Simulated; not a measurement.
# How long does G₀W₀@HSE06 take for GeSe2?

The system is a crystal of composition GeSe2. A run at the G₀W₀@HSE06 level (6 atoms, 4×4×4 k mesh) took 93 s, on one NVIDIA H100 GPU and 2 threads of an AMD EPYC 7R13 (Zen 3). Every run below took under five minutes.

Cell: 6 atoms, space group I-42d, edges of 6.366 Å, angles of 124.4°, 124.4° and 82.5°, 28.11 Å³ per atom. Single points, run with an electronic-structure code. Settings: no spin polarisation.

| Method | Basis | k mesh | Gap (eV) | Pressure (GPa) | Largest force (eV/Å) | Wall time | Hardware | Notes |
| --- | --- | --- | --- | --- | --- | --- | --- | --- |
| PBE | PAW, 420 eV | 4×4×4 | 1.66 | 2.1 | 0.292 | 4.4 s | 4 threads, Arm Neoverse N1 | also forces and stress |
| r²SCAN | PAW, 500 eV | 6×6×6 | 1.98 | 0.0 | 0.018 | 21 s | 2 threads, AMD EPYC 7R13 (Zen 3) | also forces, stress and bands on a path |
| HSE06 | PAW, 420 eV | 4×4×4 | 2.55 | 0.0 | 0.096 | 83 s | 1 × NVIDIA H100 + 2 threads, AMD EPYC 7R13 (Zen 3) | also forces, stress and bands on a path |
| PBE0 | PAW, 420 eV | 4×4×4 | 3.23 | −0.2 | 0.109 | 71 s | 1 × NVIDIA H100 + 2 threads, AMD EPYC 7R13 (Zen 3) | also forces, stress and bands on a path |
| G₀W₀@HSE06 | PAW, 420 eV | 4×4×4 | 3.11 | – | – | 93 s | 1 × NVIDIA H100 + 2 threads, AMD EPYC 7R13 (Zen 3) | 382 empty bands; screening to 100 eV; contour deformation |
| G₀W₀@PBEsol | PAW, 420 eV | 4×4×4 | 2.62 | – | – | 66 s | 1 × NVIDIA H100 + 2 threads, AMD EPYC 7R13 (Zen 3) | 848 empty bands; screening to 170 eV; contour deformation |

No ratio to PBE is drawn for the higher levels, since the runs differ in hardware and settings. The gap is 0.89 eV wider with HSE06 than with PBE. The 3.11 eV of G₀W₀@HSE06 is a quasiparticle gap; its starting point has 2.55 eV.

The starting cell is the same as above. Relaxations of cell and atoms, run with an electronic-structure code. Settings: a 6×6×6 k mesh; no spin polarisation.

| Method | Basis | Relaxed volume (Å³/atom) | Gap (eV) | Wall time | Hardware |
| --- | --- | --- | --- | --- | --- |
| PBE | PAW (an earlier set), 420 eV | 29.61 | 1.64 | 32 s | 4 threads, Intel Xeon Platinum 8488C (Sapphire Rapids) |
| r²SCAN | PAW, 500 eV | 28.18 | 2.00 | 2.3 min | 1 thread, Intel Xeon Platinum 8259CL (Cascade Lake) |

No cost ratio is given, since the runs differ in hardware and settings.

The r²SCAN (relaxation) run was launched with `dft run input.yaml --threads 1 --pin off --max-ram 2560MiB --backend cpu --events-out ev --progress --plain --runs-dir out`.

Each time is the wall time of a single run on a host shared with other jobs, which makes it rough. Other jobs may have used the GPU too. The program was a development build of December 2026, and later builds may differ in speed. Gaps are read on the k mesh, which can miss the band edges. Results belong to these settings; their convergence is not shown here.
